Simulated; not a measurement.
# What PBE and CCSDT(Q) cost for AlSiH5

AlSiH5 has 7 atoms, and is taken here as neutral and with spin multiplicity 1. A run at the CCSDT(Q)/cc-pVTZ level (138 basis functions) needed 31 s, on one NVIDIA H100 GPU and 2 threads of an AMD EPYC 7R13 (Zen 3). Every run below took under a minute.

Neighbour distances: Si–H 1.53 to 1.65 Å, Al–H 1.59 to 1.75 Å. The geometry need not be a minimum. Single points, run with an electronic-structure code.

| Method | Basis | Energy (hartree) | Correlation energy (hartree) | Dipole (D) | Wall time | Hardware | Notes |
| --- | --- | --- | --- | --- | --- | --- | --- |
| PBE | cc-pVTZ (138 functions) | −534.51772 | – | – | 6.0 s | 1 × NVIDIA H100 + 2 threads, AMD EPYC 7R13 (Zen 3) | unrestricted |
| B97M-V | cc-pVTZ (138 functions) | −534.70081 | – | – | 11 s | 1 × NVIDIA H100 + 2 threads, AMD EPYC 7R13 (Zen 3) | unrestricted |
| r²SCAN | cc-pVTZ (138 functions) | −534.75572 | – | 3.25 | 8.5 s | 1 × NVIDIA H100 + 2 threads, AMD EPYC 7R13 (Zen 3) | unrestricted; also forces |
| HF | cc-pVTZ (138 functions) | −533.65104 | – | – | 9.0 s | 1 thread, AMD EPYC 7R13 (Zen 3) | unrestricted |
| B3LYP | cc-pVTZ (138 functions) | −534.87302 | – | – | 5.5 s | 1 × NVIDIA H100 + 2 threads, AMD EPYC 7R13 (Zen 3) | unrestricted |
| PBE0 | cc-pVTZ (138 functions) | −534.57080 | – | 3.27 | 6.5 s | 1 × NVIDIA H100 + 2 threads, AMD EPYC 7R13 (Zen 3) | unrestricted; also forces |
| ωB97M-V | cc-pVTZ (138 functions) | −534.75630 | – | 3.57 | 10 s | 1 × NVIDIA H100 + 2 threads, AMD EPYC 7R13 (Zen 3) | unrestricted; also forces |
| B2PLYP | cc-pVTZ (138 functions) | −534.57065 | – | – | 10 s | 1 × NVIDIA H100 + 2 threads, AMD EPYC 7R13 (Zen 3) | 10 frozen orbitals; unrestricted |
| MP2 | cc-pVDZ (61 functions) | −533.81637 | −0.19095 | – | 0.60 s | 1 thread, Arm Neoverse V2 | no frozen orbitals |
| RPA@PBE | cc-pVTZ (138 functions) | −534.10195 | −0.48214 | – | 19 s | 1 × NVIDIA H100 + 2 threads, AMD EPYC 7R13 (Zen 3) | 10 frozen orbitals; unrestricted |
| SC-NEVPT2(8,8) | cc-pVDZ (61 functions) | −533.80981 | – | – | 9.5 s | 1 thread, Arm Neoverse V2 | frozen core |
| CCSD(T) | cc-pVTZ (138 functions) | −533.92501 | −0.27408 | – | 4.7 s | 1 × NVIDIA H100 + 2 threads, AMD EPYC 7R13 (Zen 3) | 10 frozen orbitals; also forces |
| CCSDT(Q) | cc-pVTZ (138 functions) | −533.92694 | −0.27601 | – | 31 s | 1 × NVIDIA H100 + 2 threads, AMD EPYC 7R13 (Zen 3) | 10 frozen orbitals |

No ratio to PBE/cc-pVTZ is drawn for the higher levels, because of different hardware or settings or searches for a lower state. CCSDT(Q)/cc-pVTZ lies 1.93 millihartree below CCSD(T)/cc-pVTZ.

The CCSDT(Q)/cc-pVTZ run was launched with `dft run in.yaml --threads 2 --pin off --events-out ev --progress --plain --max-ram 24576MiB --backend cuda --devices 0, --max-vram 18GiB`.

Times are wall-clock times, each measured once on a shared host, where other jobs can slow it. Other jobs may have used the GPU too. The program was a development build of December 2026, and later builds may differ in speed. Unless noted, its times include a search for a lower state from other starts. Results belong to these settings; their convergence is not shown here.
